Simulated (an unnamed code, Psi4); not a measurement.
# How long does CCSD(T) take for CHI3?

CHI3 (SMILES IC(I)I) has 5 atoms, and is taken here as neutral and with spin multiplicity 3, which need not be its ground state. A run at the CCSD(T)/def2-SVP level (97 basis functions) needed 9.6 min in the unnamed code, on 1 thread of an Arm Neoverse V1.

Neighbour distances: C–I 2.13 Å, C–H 1.08 Å. Single points, computed with the unnamed code. Settings: def2-SVP (97 functions); unrestricted; core potential. Hardware for each run: 1 thread of an Arm Neoverse V1.

| Method | Energy (hartree) | Correlation energy (hartree) | Wall time | Notes |
| --- | --- | --- | --- | --- |
| BLYP | −931.46602 | – | 30 s |  |
| PBE | −931.56985 | – | 33 s |  |
| r²SCAN | −931.97302 | – | 83 s |  |
| HF | −928.21021 | – | 57 s |  |
| B3LYP | −931.92107 | – | 68 s |  |
| HSE06 | −931.62747 | – | 69 s |  |
| PBE0 | −931.63252 | – | 60 s |  |
| PBE-QIDH | −930.73151 | – | 67 s | 13 frozen orbitals |
| MP2 | −928.70072 | −0.49051 | 85 s | 13 frozen orbitals |
| RPA@PBE | −928.95884 | −0.81136 | 73 s | 13 frozen orbitals |
| CCSD(T) | −928.74682 | −0.53662 | 9.6 min | 13 frozen orbitals |

No ratio to PBE is drawn for the higher levels, because of different settings or searches for a lower state. MP2 gives 91 % of the correlation energy of CCSD(T).

The geometry is the same as above. Single points, computed with Psi4 1.11. Settings: def2-SVP (97 functions); unrestricted; core potential.

| Method | Energy (hartree) | Correlation energy (hartree) | Dipole (D) | Notes |
| --- | --- | --- | --- | --- |
| BLYP | −931.46602 | – | 0.54 | also forces |
| TPSS | −931.32884 | – | 0.61 | also forces |
| HF | −928.18409 | – | 0.87 |  |
| B3LYP | −931.92108 | – | 0.61 | also forces |
| DSD-PBEP86 | −930.07294 | – | – | 13 frozen orbitals; density fitting for correlation |
| MP2 | −928.71045 | −0.52636 | – | 13 frozen orbitals |
| MP3 | −928.72177 | −0.53768 | – | 13 frozen orbitals |

The CCSD(T) run was launched with `dft run input.yaml --threads 1 --pin off --max-ram 3480MiB --events-out events.jsonl --progress --plain --runs-dir runs`.

Each time is the wall time of a single run on a shared host, where other jobs can slow it. The unnamed code was a development build of December 2026, and later builds may differ in speed. Unless noted, its times include a search for a lower state from other starts. Results belong to these settings; their convergence is not shown here.
